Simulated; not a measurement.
# What HF and r²SCAN cost for C6H6ClNO

C6H6ClNO (SMILES COc1ccncc1Cl) has 15 atoms, and is taken here as neutral and with spin multiplicity 1. A run at the r²SCAN-D4/def2-SVP level (160 basis functions) took 5.7 s, on 2 threads of an Arm Neoverse V1. Every run below took under ten seconds.

Neighbour distances include: C–Cl 1.72 Å, C–O 1.35 to 1.41 Å, C–N 1.32 Å, C–C 1.38 to 1.40 Å. Single points, run with an electronic-structure code. Each run used 2 threads of an Arm Neoverse V1.
- r²SCAN-D4 (def2-SVP, 160 functions; no search from other starts): 5.7 s; energy −821.76659 hartree, HOMO–LUMO gap 4.82 eV
- HF (STO-3G, 55 functions): 0.49 s; energy −810.05254 hartree

No cost ratio is given, since the runs differ in settings.

The r²SCAN-D4/def2-SVP run was launched with `dft run input.yaml --threads 2 --pin off --max-ram 5220MiB --events-out events.jsonl --progress --plain --runs-dir runs`.

Each time is the wall time of a single run on a host shared with other jobs, which makes it rough. The times of the program are those of a development build of December 2026. Unless noted, its times include a search for a lower state from other starts. Results belong to these settings; their convergence is not shown here.
